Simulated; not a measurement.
# C8H16: results and run times by method

C8H16 (SMILES CCC1(C)CCCC1) has 24 atoms, and is taken here as neutral and with spin multiplicity 1. A run at the PBE0-D4/def2-TZVP level (344 basis functions) finished in 13 s, on 2 threads of an Intel Xeon Platinum 8259CL (Cascade Lake). Every run below took under a minute.

Neighbour distances: C–C 1.52 to 1.55 Å, C–H 1.09 Å. Single points, computed with an electronic-structure code. Hardware for each run: 2 threads of an Intel Xeon Platinum 8259CL (Cascade Lake).

| Method | Basis | Energy (hartree) | Wall time | Notes |
| --- | --- | --- | --- | --- |
| r²SCAN-D4 | def2-SVP (192 functions) | −314.06725 | 5.1 s | no search from other starts |
| HF | STO-3G (56 functions) | −308.62661 | 0.87 s |  |

No cost ratio is given, since the runs differ in settings.

Another geometry was used too. Neighbour distances: C–C 1.52 to 1.56 Å, C–H 1.10 Å. Single point, run with an electronic-structure code. Settings: def2-TZVP (344 functions). PBE0-D4 took 13 s on 2 threads of an Intel Xeon Platinum 8259CL (Cascade Lake). Result: energy −314.23271 hartree.

The PBE0-D4/def2-TZVP run was launched with `dft run input.yaml --threads 2 --pin off --max-ram 5220MiB --events-out events.jsonl --progress --plain --runs-dir runs`.

Times are wall-clock times, each measured once on a shared host, where other jobs can slow it. The times of the program are those of a development build of December 2026. Unless noted, its times include a search for a lower state from other starts. The results hold for the settings shown, and need not be converged.
